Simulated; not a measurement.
# C3H11BGeO: results and run times by method

C3H11BGeO (SMILES [BH2][GeH]([CH2]C)[O]C) has 17 atoms, and is taken here as neutral and with spin multiplicity 1. A run at the CCSD(T)/def2-SVP level (157 basis functions) needed 57 s, on 4 threads of an Arm Neoverse V1.

Neighbour distances include: Ge–O 1.81 Å, Ge–C 1.98 Å, B–Ge 2.06 Å, C–O 1.40 Å. Single points, run with an electronic-structure code. Each run used 4 threads of an Arm Neoverse V1.

| Method | Basis | Energy (hartree) | Correlation energy (hartree) | Wall time | Notes |
| --- | --- | --- | --- | --- | --- |
| MP2 | def2-TZVPP (357 functions) | −2296.11361 | −1.12708 | 12 s | 14 frozen orbitals |
| CCSD(T) | def2-SVP (157 functions) | −2295.49658 | −1.02658 | 57 s | 14 frozen orbitals |

No ratio is drawn from the two times, since the runs differ in settings.

Another geometry was used too. Neighbour distances include: Ge–O 1.80 Å, Ge–C 2.02 Å, B–Ge 2.01 Å, C–O 1.41 Å. Single point, run with an electronic-structure code. Settings: def2-SVP (157 functions); no search from other starts. r²SCAN-D4 took 3.3 s on 4 threads of an Arm Neoverse V1. Result: energy −2297.41186 hartree.

The CCSD(T)/def2-SVP run was launched with `dft run input.yaml --threads 4 --pin off --max-ram 7830MiB --events-out events.jsonl --progress --plain --runs-dir runs`.

Times are wall-clock times, each measured once on a shared host, where other jobs can slow it. The times of the program are those of a development build of December 2026. Unless noted, its times include a search for a lower state from other starts. Results belong to these settings; their convergence is not shown here.
